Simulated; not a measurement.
# LaNbO4: results and run times by method

The system is a crystal of composition LaNbO4. A run at the HSE06 level (12 atoms, 4×4×4 k mesh) needed 1.9 min, on one NVIDIA H100 GPU and 2 threads of an AMD EPYC 7R13 (Zen 3). Every run below took under five minutes.

Cell: 12 atoms, space group I4_1/a, edges of 6.957 Å, angles of 134.3°, 134.3° and 66.7°, 14.16 Å³ per atom. Single points with forces, stress and bands on a path, computed with an electronic-structure code. Settings: no spin polarisation. Hardware for each run: one NVIDIA H100 GPU and 2 threads of an AMD EPYC 7R13 (Zen 3).

| Method | Basis | k mesh | Gap (eV) | Pressure (GPa) | Largest force (eV/Å) | Wall time | Notes |
| --- | --- | --- | --- | --- | --- | --- | --- |
| PBE | PAW, 420 eV | 6×6×6 | 4.22 | 2.8 | 0.226 | 7.5 s |  |
| r²SCAN | PAW, 500 eV | 6×6×6 | 4.69 | 0.0 | 0.000 | 6.8 s | also fields on a grid |
| HSE06 | PAW, 420 eV | 4×4×4 | 5.81 | −2.0 | 0.370 | 1.9 min | also fields on a grid |
| PBE0 | PAW, 420 eV | 4×4×4 | 6.58 | −2.0 | 0.370 | 1.8 min |  |

No ratio to PBE is drawn for r²SCAN, HSE06 or PBE0, since the runs differ in settings. A busy host probably lengthened the runs of PBE, r²SCAN and HSE06.

Starting cell: 12 atoms, space group I4_1/a, edges of 7.014 Å, angles of 134.4°, 134.4° and 66.4°, 14.43 Å³ per atom. Relaxations of cell and atoms, run with an electronic-structure code. Settings: a 6×6×6 k mesh; no spin polarisation. Hardware for each run: one NVIDIA H100 GPU and 2 threads of an AMD EPYC 7R13 (Zen 3).

| Method | Basis | Relaxed volume (Å³/atom) | Gap (eV) | Wall time |
| --- | --- | --- | --- | --- |
| PBEsol | PAW, 420 eV | 13.82 | 4.16 | 21 s |
| r²SCAN | PAW, 500 eV | 14.16 | 4.69 | 60 s |

No ratio is drawn from the two times, since the runs differ in settings. A busy host probably lengthened the run of r²SCAN.

Times are wall-clock times, each measured once on a host shared with other jobs, which makes it rough. Other jobs may have used the GPU too. The times of the program are those of a development build of December 2026. Gaps are read on the k mesh, which can miss the band edges. The results hold for the settings shown, and need not be converged.
